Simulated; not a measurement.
# Timings for GaAlSi2H3: HF and r²SCAN

GaAlSi2H3 has 7 atoms, and is taken here with a charge of +1 and with spin multiplicity 1. A run at the r²SCAN-D4/def2-SVP level (101 basis functions) took 1.2 s, on 1 thread of an AMD EPYC 9R45 (Zen 5). Every run below took under ten seconds.

Neighbour distances: Ga–Si 2.72 Å, Si–Si 2.25 Å, Al–Si 2.46 Å, Al–H 1.56 Å. No bond of normal length joins GaAlSi2H2 and H, which come within 1.86 Å. Single points, computed with an electronic-structure code. Hardware for each run: 1 thread of an AMD EPYC 9R45 (Zen 5).

| Method | Basis | Energy (hartree) | HOMO–LUMO gap (eV) | Wall time | Notes |
| --- | --- | --- | --- | --- | --- |
| r²SCAN-D4 | def2-SVP (101 functions) | −2747.09478 | 0.62 | 1.2 s | no search from other starts |
| HF | STO-3G (48 functions) | −2712.42789 | – | 1.4 s |  |

No cost ratio is given, since the runs differ in settings.

The r²SCAN-D4/def2-SVP run was launched with `dft run input.yaml --threads 1 --pin off --max-ram 2610MiB --events-out events.jsonl --progress --plain --runs-dir runs`.

Times are wall-clock times, each measured once on a shared host, where other jobs can slow it. The times of the program are those of a development build of December 2026. Unless noted, its times include a search for a lower state from other starts. Results belong to these settings; their convergence is not shown here.
